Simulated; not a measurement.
# Timings for CHSi2: HF and r²SCAN

CHSi2 (SMILES [CH-]=[Si]=[Si]) has 4 atoms, and is taken here with a charge of −1 and with spin multiplicity 3, which need not be its ground state. A run at the r²SCAN-D4/def2-SVPD level (76 basis functions) took 1.5 s, on 2 threads of an Intel Xeon 6975P-C (Granite Rapids). Every run below took under ten seconds.

Neighbour distances: Si–Si 2.14 Å, Si–C 1.73 Å, C–H 1.11 Å. Single points, run with an electronic-structure code. Settings: unrestricted. Each run used 2 threads of an Intel Xeon 6975P-C (Granite Rapids).

| Method | Basis | Energy (hartree) | Wall time | Notes |
| --- | --- | --- | --- | --- |
| r²SCAN-D4 | def2-SVPD (76 functions) | −617.28687 | 1.5 s | no search from other starts |
| HF | STO-3G (24 functions) | −608.78635 | 0.18 s |  |

No ratio is drawn from the two times, since the runs differ in settings. The highest filled level lies above zero in at least one run, where the extra charge is then held only by the finite basis. ⟨S²⟩ of the unrestricted determinant reaches 3.08, against 2.00 for a pure spin state.

The r²SCAN-D4/def2-SVPD run was launched with `dft run input.yaml --threads 2 --pin off --max-ram 4350MiB --events-out events.jsonl --progress --plain --runs-dir runs`.

Times are wall-clock times, each measured once on a shared host, where other jobs can slow it. The program was a development build of December 2026, and later builds may differ in speed. Unless noted, its times include a search for a lower state from other starts. The results hold for the settings shown, and need not be converged.
